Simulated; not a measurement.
# C3H9FSi at 11 levels of theory: results, times and hardware

C3H9FSi (SMILES CC([SiH3])CF) has 14 atoms, and is taken here as neutral and with spin multiplicity 1. A run at the CCSD(T)/def2-TZVPP level (292 basis functions) needed 3.6 min, on 4 threads of an AMD EPYC 7B13 (Zen 3).

Neighbour distances include: Si–C 1.89 Å, C–F 1.39 Å, C–C 1.51 to 1.53 Å, Si–H 1.48 to 1.49 Å. Single points, run with an electronic-structure code. Hardware for each run: 4 threads of an AMD EPYC 7B13 (Zen 3).

| Method | Basis | Energy (hartree) | Correlation energy (hartree) | HOMO–LUMO gap (eV) | Dipole (D) | Wall time | Notes |
| --- | --- | --- | --- | --- | --- | --- | --- |
| LDA | def2-TZVPP (292 functions) | −506.21164 | – | 6.93 | – | 1.5 s |  |
| BLYP-D4 | def2-TZVPP (292 functions) | −509.09186 | – | 7.06 | – | 2.2 s |  |
| B97M-V | def2-TZVPP (292 functions) | −509.05222 | – | 7.58 | – | 8.5 s |  |
| r²SCAN-D4 | def2-TZVPP (292 functions) | −509.01667 | – | 7.84 | 1.96 | 4.6 s | also forces |
| BHLYP-D4 | def2-TZVPP (292 functions) | −509.05841 | – | 11.11 | – | 3.3 s |  |
| HSE06-D4 | def2-TZVPP (292 functions) | −508.78097 | – | 8.40 | – | 3.4 s |  |
| PBE0-D4 | def2-TZVPP (292 functions) | −508.80019 | – | 9.17 | – | 3.1 s |  |
| PBE-QIDH | def2-TZVPP (292 functions) | −508.68125 | – | – | – | 6.0 s | 9 frozen orbitals |
| MP2 | def2-QZVPP (568 functions) | −508.29625 | −0.97063 | – | – | 27 s | 9 frozen orbitals |
| RPA@PBE | def2-TZVPP (292 functions) | −508.77046 | −1.52341 | – | – | 6.0 s | 9 frozen orbitals |
| CCSD(T) | def2-TZVPP (292 functions) | −508.29987 | −0.99317 | – | – | 3.6 min | 9 frozen orbitals |

On like hardware and at like settings, PBE-QIDH/def2-TZVPP took about 4.1 times as long as LDA/def2-TZVPP, RPA@PBE/def2-TZVPP about 4.1 times and CCSD(T)/def2-TZVPP about 150 times. No ratio to LDA/def2-TZVPP is drawn for r²SCAN-D4/def2-TZVPP or MP2/def2-QZVPP, since the runs differ in settings.

The CCSD(T)/def2-TZVPP run was launched with `dft run in.yaml --threads 4 --pin off --events-out ev --progress --plain --max-ram 10444MiB`.

Each time is the wall time of a single run on a shared host, where other jobs can slow it. The times of the program are those of a development build of December 2026. Unless noted, its times include a search for a lower state from other starts. The results hold for the settings shown, and need not be converged.
